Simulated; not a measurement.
# Si9PH16: results and run times by method

Si9PH16 has 26 atoms, and is taken here with a charge of +2 and with spin multiplicity 2. A run at the PBE0-D4/def2-SVP level (260 basis functions) finished in 1.7 min, on 4 threads of an Arm Neoverse V1. Every run below took under five minutes.

Neighbour distances: Si–P 2.30 Å, Si–Si 2.35 to 2.36 Å, P–H 1.42 Å, Si–H 1.49 to 1.50 Å. Single points, computed with an electronic-structure code. Settings: def2-SVP (260 functions); unrestricted; no search from other starts. Each one ran with 4 threads of an Arm Neoverse V1.

| Method | Energy (hartree) | Wall time | Notes |
| --- | --- | --- | --- |
| PBE-D4 | −2953.40642 | 59 s | started from an earlier run |
| revPBE-D4 | −2954.37484 | 55 s | started from an earlier run |
| PBE0-D4 | −2953.69437 | 1.7 min |  |

No ratio to PBE-D4 is drawn for PBE0-D4, since the runs differ in settings.

The PBE0-D4 run was launched with `dft run in.yaml --threads 4 --pin off --events-out ev --progress --plain --max-ram 6963MiB`.

Each time is the wall time of a single run on a shared host, where other jobs can slow it. The program was a development build of December 2026, and later builds may differ in speed. The results hold for the settings shown, and need not be converged.
